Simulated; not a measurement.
# GePH5F2 at 2 levels of theory: results, times and hardware

GePH5F2 has 9 atoms, and is taken here as neutral and with spin multiplicity 1. A geometry optimisation at the B3LYP/def2-SVP level (103 basis functions) took 77 s, on 2 threads of an Arm Neoverse V2. Every run below took under five minutes.

Neighbour distances at the start: Ge–F 1.71 to 1.74 Å, Ge–H 1.53 Å, P–H 1.42 to 1.43 Å. No bond of normal length joins GeH2F2 and PH3, which come within 2.13 Å. Geometry optimisation, computed with an electronic-structure code. Settings: def2-SVP (103 functions). B3LYP took 77 s on 2 threads of an Arm Neoverse V2. Result: energy −2620.63331 hartree, dipole 3.50 D.

Neighbour distances at the start: Ge–F 1.71 to 1.75 Å, Ge–H 1.54 Å, P–H 1.43 to 1.44 Å. No bond of normal length joins GeH2F2 and PH3, which come within 2.13 Å. Geometry optimisation, run with an electronic-structure code. Settings: def2-SVP (103 functions). PBE-D4 took 7.1 s on 2 threads of an Intel Xeon 6975P-C (Granite Rapids). Result: energy −2619.89256 hartree, dipole 2.03 D.

The B3LYP run was launched with `dft run input.yaml --threads 2 --pin off --max-ram 3072MiB --backend cpu --events-out ev --progress --plain --runs-dir out`.

Times are wall-clock times, each measured once on a host shared with other jobs, which makes it rough. The times of the program are those of a development build of December 2026. Unless noted, its times include a search for a lower state from other starts. The results hold for the settings shown, and need not be converged.
